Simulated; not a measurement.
# What PBE and r²SCAN cost for ThMn2Si2

The system is a crystal of composition ThMn2Si2. A run at the r²SCAN level (5 atoms, 5×5×7 k mesh) took 41 s, on 2 threads of an Arm Neoverse V1. Every run below took under a minute.

Cell: 5 atoms, space group I4/mmm, edges of 5.967 Å, angles of 140.6°, 140.6° and 56.9°, 16.97 Å³ per atom. Single points with forces and stress, run with an electronic-structure code. Settings: spin-polarised. Each run used 2 threads of an Arm Neoverse V1.
- PBE+U (plane waves to 420 eV with PAW; 6×6×8 mesh; U = 3.9 eV on Mn): 36 s; no gap, pressure 14.5 GPa, largest force 0.631 eV/Å, net moment 7.45 μB
- r²SCAN (plane waves to 500 eV with PAW; 5×5×7 mesh; total moment held): 41 s; no gap, pressure −6.0 GPa, largest force 1.996 eV/Å, net moment 2.37 μB

No ratio is drawn from the two times, since the runs differ in settings. The forces show that the atoms are well away from equilibrium.

Starting cell: 5 atoms, space group I4/mmm, edges of 5.960 Å, angles of 141.2°, 141.2° and 56.1°, 16.52 Å³ per atom. Relaxation at fixed volume, computed with an electronic-structure code. Further output: populations. Settings: plane waves to 500 eV with PAW; an 8×8×8 k mesh; spin-polarised. r²SCAN-D4 took 31 s on 8 threads of an Arm Neoverse V1. Result: no gap, net moment 4.29 μB.

The r²SCAN run was launched with `dft run input.yaml --threads 2 --pin off --max-ram 5120MiB --backend cpu --events-out ev --progress --plain --runs-dir out`.

Each time is the wall time of a single run on a host shared with other jobs, which makes it rough. The times of the program are those of a development build of December 2026. With spin, its times can include a search for a lower state. Results belong to these settings; their convergence is not shown here.
